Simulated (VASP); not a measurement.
# Pb3Ge8I6 at 2 levels of theory: results, times and hardware

The system is an interface cell of composition Pb3Ge8I6. A run at the r²SCAN+rVV10 level (17 atoms, 6×6×1 k mesh) took 4.0 h in VASP, with 1 MPI rank on an AMD EPYC (Zen 5).

Cell: 17 atoms, edges of 7.962, 7.962 and 22.620 Å, angles of 90°, 90° and 120°. Single point with forces, stress and fields on a grid, run with VASP 6.6.1. Settings: plane waves to 410 eV with PAW (Ge_d, I, Pb_d); a 6×6×1 k mesh; no spin polarisation. PBE-D3(BJ) took 2.1 h with 1 MPI rank on an Intel Xeon. Result: no gap.

Another structure of this composition: 17 atoms, edges of 7.926, 7.926 and 22.620 Å, angles of 90°, 90° and 120°. Single point with forces and stress, run with VASP 6.6.1. Settings: plane waves to 450 eV with PAW (Ge_d, I, Pb_d); a 6×6×1 k mesh; no spin polarisation. r²SCAN+rVV10 took 4.0 h with 1 MPI rank on an AMD EPYC (Zen 5). Result: no gap, largest force 0.035 eV/Å.

The time of r²SCAN+rVV10 includes a first step with PBE, which took 70 min.

Each step of the r²SCAN+rVV10 run was launched with `mpirun -np 1 vasp_std > vasp.out`.

Each time is the wall time of a single run on a shared host, where other jobs can slow it. The results hold for the settings shown, and need not be converged.
